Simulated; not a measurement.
# CH4FOSi: results and run times by method

CH4FOSi (SMILES O.[CH2][Si]F) has 8 atoms, and is taken here as neutral and with spin multiplicity 2. A run at the r²SCAN-D4/def2-SVP level (80 basis functions) needed 6.6 s, on 2 threads of an AMD EPYC (Zen 3).

Neighbour distances: Si–F 1.65 Å, Si–C 1.81 Å, O–H 0.96 Å, C–H 1.09 Å. No bond of normal length joins CH2FSi and H2O, which come within 2.33 Å. Single points, run with an electronic-structure code. Settings: unrestricted. Each run used 2 threads of an AMD EPYC (Zen 3).
- r²SCAN-D4 (def2-SVP, 80 functions; no search from other starts): 6.6 s; energy −504.64455 hartree
- HF (STO-3G, 28 functions): 0.94 s; energy −497.10860 hartree

No cost ratio is given, since the runs differ in settings.

The r²SCAN-D4/def2-SVP run was launched with `dft run input.yaml --threads 2 --pin off --max-ram 4350MiB --events-out events.jsonl --progress --plain --runs-dir runs`.

Each time is the wall time of a single run on a host shared with other jobs, which makes it rough. The times of the program are those of a development build of December 2026. Unless noted, its times include a search for a lower state from other starts. Results belong to these settings; their convergence is not shown here.
